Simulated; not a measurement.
# What PBE and CCSD(T) cost for RuF3

RuF3 has 4 atoms, and is taken here as neutral and with spin multiplicity 2. A run at the CCSD(T)/def2-TZVPP level (149 basis functions) finished in 3.3 min, on 4 threads of an Arm Neoverse V2, building on an earlier run.

Neighbour distances: Ru–F 1.82 Å. Single points, run with an electronic-structure code. Settings: unrestricted; no search from other starts. Each one ran with 4 threads of an Arm Neoverse V2.

| Method | Basis | Energy (hartree) | Correlation energy (hartree) | Wall time | Notes |
| --- | --- | --- | --- | --- | --- |
| PBE-D4 | def2-TZVP (133 functions) | −394.32670 | – | 7.5 s | core potential; started from an earlier run |
| revPBE-D4 | def2-TZVP (133 functions) | −394.54188 | – | 3.5 s | core potential; started from an earlier run |
| r²SCAN-D4 | def2-TZVP (133 functions) | −394.48969 | – | 9.0 s | core potential; started from an earlier run |
| HF | STO-3G (42 functions) | −4691.78334 | – | 0.75 s |  |
| BHLYP-D4 | def2-TZVP (133 functions) | −394.32039 | – | 5.5 s | core potential; started from an earlier run |
| CAM-B3LYP-D4 | def2-TZVP (133 functions) | −394.45403 | – | 6.5 s | core potential; started from an earlier run |
| r²SCAN0-D4 | def2-TZVP (133 functions) | −394.37719 | – | 10 s | core potential; started from an earlier run |
| PBE-QIDH | def2-TZVP (133 functions) | −394.09731 | – | 3.6 s | 3 frozen orbitals; core potential; started from an earlier run |
| MP2 | def2-TZVP (133 functions) | −393.73668 | −1.17881 | 1.4 s | 3 frozen orbitals; core potential; started from an earlier run |
| RPA@PBE | def2-TZVP (133 functions) | −394.23411 | −1.79229 | 8.5 s | 3 frozen orbitals; core potential; started from an earlier run |
| CCSD(T) | def2-TZVPP (149 functions) | −393.91778 | −1.34598 | 3.3 min | 3 frozen orbitals; core potential; started from an earlier run |

No ratio to PBE-D4/def2-TZVP is drawn for the higher levels, because of different settings or a start from an earlier run. ⟨S²⟩ of the unrestricted determinant reaches 1.77, against 0.75 for a pure spin state. The T1 diagnostic reaches 0.059, so coupled cluster is less dependable here than usual.

The CCSD(T)/def2-TZVPP run was launched with `dft run in.yaml --threads 4 --pin off --events-out ev --progress --plain --max-ram 3916MiB`.

Each time is the wall time of a single run on a shared host, where other jobs can slow it. The program was a development build of December 2026, and later builds may differ in speed. Results belong to these settings; their convergence is not shown here.
